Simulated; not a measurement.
# The cost of calculations on BSiNH4F

BSiNH4F (SMILES FB=[NH+][SiH3]) has 8 atoms, and is taken here with a charge of +1 and with spin multiplicity 1. A run at the CCSD(T)/def2-TZVP level (154 basis functions) finished in 23 s, on 2 threads of an Arm Neoverse V2. Every run below took under a minute.

Neighbour distances include: Si–N 1.92 Å, B–F 1.24 Å, B–N 1.30 Å, Si–H 1.46 Å. Single points, computed with an electronic-structure code. Hardware for each run: 2 threads of an Arm Neoverse V2.

| Method | Basis | Energy (hartree) | HOMO–LUMO gap (eV) | Wall time | Notes |
| --- | --- | --- | --- | --- | --- |
| r²SCAN-D4 | def2-SVP (80 functions) | −470.78170 | 6.33 | 1.1 s | no search from other starts |
| HF | STO-3G (28 functions) | −463.99425 | – | 0.10 s |  |

No cost ratio is given, since the runs differ in settings.

Another geometry was used too. Neighbour distances include: Si–N 1.87 Å, B–F 1.25 Å, B–N 1.31 Å, Si–H 1.47 Å. Single point, run with an electronic-structure code. Settings: def2-TZVP (154 functions). CCSD(T) (8 frozen orbitals) took 23 s on 2 threads of an Arm Neoverse V2. Result: energy −470.43925 hartree, correlation energy −0.68700 hartree.

The CCSD(T)/def2-TZVP run was launched with `dft run input.yaml --threads 2 --pin off --max-ram 4350MiB --events-out events.jsonl --progress --plain --runs-dir runs`.

Times are wall-clock times, each measured once on a host shared with other jobs, which makes it rough. The program was a development build of December 2026, and later builds may differ in speed. Unless noted, its times include a search for a lower state from other starts. The results hold for the settings shown, and need not be converged.
